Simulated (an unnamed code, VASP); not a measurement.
YBBr6: results and run times by method

The system is a crystal of composition YBBr6. A relaxation of cell and atoms at the r²SCAN+rVV10 level (8 atoms, 4×4×4 k mesh) finished in 67 s in the unnamed code, on 4 threads of an Arm Neoverse V2.

Starting cell: 8 atoms, space group R-3, edges of 7.165 Å, angles of 111.3°, 32.70 Å³ per atom. Relaxation of cell and atoms, computed with the unnamed code. Settings: plane waves to 500 eV with PAW; a 4×4×4 k mesh; no spin polarisation. r²SCAN+rVV10 took 67 s on 4 threads of an Arm Neoverse V2. Result: relaxed volume 29.90 Å³/atom, gap 2.00 eV.

The cell is the same as at the start above. Single point with forces and stress, run with VASP 6.6.1. Settings: plane waves to 500 eV with PAW (B, Br, Y_sv); a 4×4×4 k mesh; no spin polarisation. PBEsol result: gap 1.78 eV, pressure 0.0 GPa, largest force 0.005 eV/Å.

The r²SCAN+rVV10 run was launched with:
    dft run input.yaml --threads 4 --pin off --max-ram 4608MiB --backend cpu --events-out ev --progress --plain --runs-dir out

Each time is the wall time of a single run on a host shared with other jobs, which makes it rough. The unnamed code was a development build of December 2026, and later builds may differ in speed. Gaps are read on the k mesh, which can miss the band edges. Results belong to these settings; their convergence is not shown here.
